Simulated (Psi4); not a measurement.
# Timings for C3HCl: PBE, CCSD(T) and more

C3HCl (SMILES C#C[C]Cl) has 5 atoms, and is taken here as neutral and with spin multiplicity 3, which need not be its ground state. A run at the CCSD(T)/def2-SVP level (65 basis functions) needed 23 s in Psi4, on 1 thread of an Intel Xeon 6975P-C (Granite Rapids).

Neighbour distances: C–Cl 1.63 Å, C–C 1.25 to 1.28 Å, C–H 1.05 Å. Single points, computed with Psi4 1.11. Settings: unrestricted.

| Method | Basis | Energy (hartree) | Correlation energy (hartree) | Dipole (D) | Wall time | Hardware | Notes |
| --- | --- | --- | --- | --- | --- | --- | --- |
| PBE | cc-pVTZ (138 functions) | −574.66197 | – | 0.40 | 57 s | 1 thread, Intel Xeon at 2.6 GHz (Ice Lake) |  |
| MN15-L | aug-cc-pVDZ (105 functions) | −574.80675 | – | 0.48 | 17 s | 1 thread, Intel Xeon 6975P-C (Granite Rapids) |  |
| HF | def2-SVP (65 functions) | −573.30275 | – | 0.90 | 3.3 s | 1 thread, Intel Xeon at 2.6 GHz (Ice Lake) | also forces |
| B3LYP | 6-31G* (66 functions) | −574.92607 | – | 0.65 | 20 s | 1 thread, AMD EPYC 7B13 (Zen 3) | Cartesian functions; also forces |
| PBE0 | def2-SVP (65 functions) | −574.41117 | – | 0.48 | 18 s | 1 thread, Intel Xeon at 2.6 GHz (Ice Lake) | also forces |
| ωB97M-V | 6-311+G** (102 functions) | −574.90044 | – | 0.53 | 94 s | 1 thread, Intel Xeon Platinum 8488C (Sapphire Rapids) |  |
| PBE0-2 | STO-3G (25 functions) | −567.82924 | – | – | 2.6 s | 1 thread, Intel Xeon 6975P-C (Granite Rapids) | 8 frozen orbitals; density fitting for correlation |
| CCSD(T) | def2-SVP (65 functions) | −573.80610 | −0.50335 | – | 23 s | 1 thread, Intel Xeon 6975P-C (Granite Rapids) | 8 frozen orbitals |

No ratio to PBE/cc-pVTZ is drawn for the higher levels, since the runs differ in hardware or settings. ⟨S²⟩ of the unrestricted determinant reaches 2.37, against 2.00 for a pure spin state. The T1 diagnostic reaches 0.050, so coupled cluster is less dependable here than usual.

The CCSD(T)/def2-SVP run was launched with `python run.py`.

Times are wall-clock times, each measured once on a host shared with other jobs, which makes it rough. Results belong to these settings; their convergence is not shown here.
